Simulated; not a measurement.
# How long does r²SCAN take for Pt3Tl?

The system is a crystal of composition Pt3Tl. A run at the r²SCAN level (4 atoms, 9×9×9 k mesh) took 39 s, on 1 thread of an Intel Xeon 6975P-C (Granite Rapids), building on an earlier run. Every run below took under a minute.

Starting cell: 4 atoms, space group I4/mmm, edges of 5.374 Å, angles of 135.6°, 135.6° and 64.7°, 18.76 Å³ per atom. Relaxation of cell and atoms, computed with an electronic-structure code. Settings: plane waves to 420 eV with PAW; a 6×6×6 k mesh; no spin polarisation. PBE took 15 s on 1 thread of an Intel Xeon 6975P-C (Granite Rapids). Result: relaxed volume 17.29 Å³/atom, no gap.

Another cell: 4 atoms, space group I4/mmm, edges of 4.224, 4.224 and 4.849 Å, angles of 64.2°, 64.2° and 90°, 17.04 Å³ per atom. Single point with forces, stress, bands on a path, DOS, Bader charges, populations and fields on a grid, computed with an electronic-structure code. Settings: plane waves to 500 eV with PAW; a 9×9×9 k mesh; no spin polarisation; started from an earlier run. r²SCAN took 39 s on 1 thread of an Intel Xeon 6975P-C (Granite Rapids). Result: no gap, pressure −2.2 GPa.

The r²SCAN run was launched with `dft run input.yaml --threads 1 --pin off --max-ram 2560MiB --backend cpu --events-out ev --progress --plain --runs-dir out`.

Times are wall-clock times, each measured once on a host shared with other jobs, which makes it rough. The times of the program are those of a development build of December 2026. Results belong to these settings; their convergence is not shown here.
